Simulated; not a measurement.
CdZn3O4 at 2 levels of theory: results, times and hardware

The system is a crystal of composition CdZn3O4. A run at the r²SCAN level (8 atoms, 8×8×8 k mesh) needed 13 s, on 4 threads of an Arm Neoverse V1, building on an earlier run.

Cell: 8 atoms, space group P-43m, edges of 4.743 Å, angles of 90°, 13.34 Å³ per atom. Single points, computed with an electronic-structure code. Settings: no spin polarisation. Hardware for each run: 4 threads of an Arm Neoverse V1.

Method  Basis        k mesh  Gap (eV)  Pressure (GPa)  Wall time  Notes
PBE     PAW, 420 eV  4×4×4   0.31      0.0             1.3 s      also forces and stress
r²SCAN  PAW, 500 eV  8×8×8   0.70      –               13 s       started from an earlier run; also analysis of states

No ratio is drawn from the two times, since the runs differ in settings.

The r²SCAN run was launched with:
    dft run input.yaml --threads 4 --pin off --max-ram 8192MiB --backend cpu --events-out ev --progress --plain --runs-dir out

Times are wall-clock times, each measured once on a host shared with other jobs, which makes it rough. The program was a development build of December 2026, and later builds may differ in speed. Gaps are read on the k mesh, which can miss the band edges. Results belong to these settings; their convergence is not shown here.
